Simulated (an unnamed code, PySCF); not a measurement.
# How long does CCSD(T) take for C4H12N2?

C4H12N2 (SMILES CCC(N)CN) has 18 atoms, and is taken here as neutral and with spin multiplicity 1. A run at the CCSD(T)/def2-TZVPP level (354 basis functions) needed 17 s in the unnamed code, on one NVIDIA H100 GPU and 2 threads of an AMD EPYC 7R13 (Zen 3).

Neighbour distances: C–N 1.45 to 1.46 Å, C–C 1.52 to 1.53 Å, N–H 1.01 Å, C–H 1.09 to 1.10 Å. Single points, computed with the unnamed code. Each run used one NVIDIA H100 GPU and 2 threads of an AMD EPYC 7R13 (Zen 3).

| Method | Basis | Energy (hartree) | Correlation energy (hartree) | HOMO–LUMO gap (eV) | Dipole (D) | Wall time | Notes |
| --- | --- | --- | --- | --- | --- | --- | --- |
| BLYP-D4 | def2-TZVPP (354 functions) | −269.14305 | – | 4.98 | – | 2.9 s |  |
| revPBE-D4 | def2-TZVPP (354 functions) | −269.21095 | – | 5.12 | – | 3.4 s |  |
| B97M-V | def2-TZVPP (354 functions) | −269.24123 | – | 5.71 | – | 4.1 s |  |
| r²SCAN-D4 | def2-TZVPP (354 functions) | −269.09502 | – | 6.03 | 0.45 | 4.4 s | also forces |
| CAM-B3LYP-D4 | def2-TZVPP (354 functions) | −269.12468 | – | 9.53 | – | 5.0 s |  |
| HSE06-D4 | def2-TZVPP (354 functions) | −268.92667 | – | 6.55 | – | 4.5 s |  |
| PBE0-D4 | def2-TZVPP (354 functions) | −268.94355 | – | 7.33 | – | 4.0 s |  |
| PBE-QIDH | def2-TZVPP (354 functions) | −268.89958 | – | – | – | 4.8 s | 6 frozen orbitals |
| MP2 | def2-QZVPP (702 functions) | −268.67895 | −1.21213 | – | – | 7.0 s | 6 frozen orbitals |
| RPA@PBE | def2-TZVPP (354 functions) | −269.26826 | −1.87215 | – | – | 6.5 s | 6 frozen orbitals |
| CCSD(T) | def2-TZVPP (354 functions) | −268.69520 | −1.24143 | – | – | 17 s | 6 frozen orbitals |

No ratio to BLYP-D4/def2-TZVPP is drawn for the higher levels, because of different settings or a GPU on a shared host.

Another geometry was used too. Neighbour distances: C–N 1.45 to 1.46 Å, C–C 1.52 to 1.78 Å, N–H 1.01 to 1.02 Å, C–H 1.09 to 1.10 Å. The geometry need not be a minimum. Single points, run with PySCF 2.14.0. Settings: 6-31G* (108 functions). Hardware for each run: 1 thread of an Intel Xeon at 2.7 GHz.

| Method | Energy (hartree) | HOMO–LUMO gap (eV) | Dipole (D) | Notes |
| --- | --- | --- | --- | --- |
| M06-L | −269.07076 | 6.66 | 0.75 |  |
| B3LYP | −269.11939 | 7.25 | 0.65 |  |
| B2PLYP | −268.78098 | – | – | 6 frozen orbitals |

The CCSD(T)/def2-TZVPP run was launched with `dft run in.yaml --threads 2 --pin off --events-out ev --progress --plain --max-ram 22528MiB --backend cuda --devices 0, --max-vram 18GiB`.

Times are wall-clock times, each measured once on a host shared with other jobs, which makes it rough. Other jobs may have used the GPU too. The unnamed code was a development build of December 2026, and later builds may differ in speed. Unless noted, its times include a search for a lower state from other starts. Results belong to these settings; their convergence is not shown here.
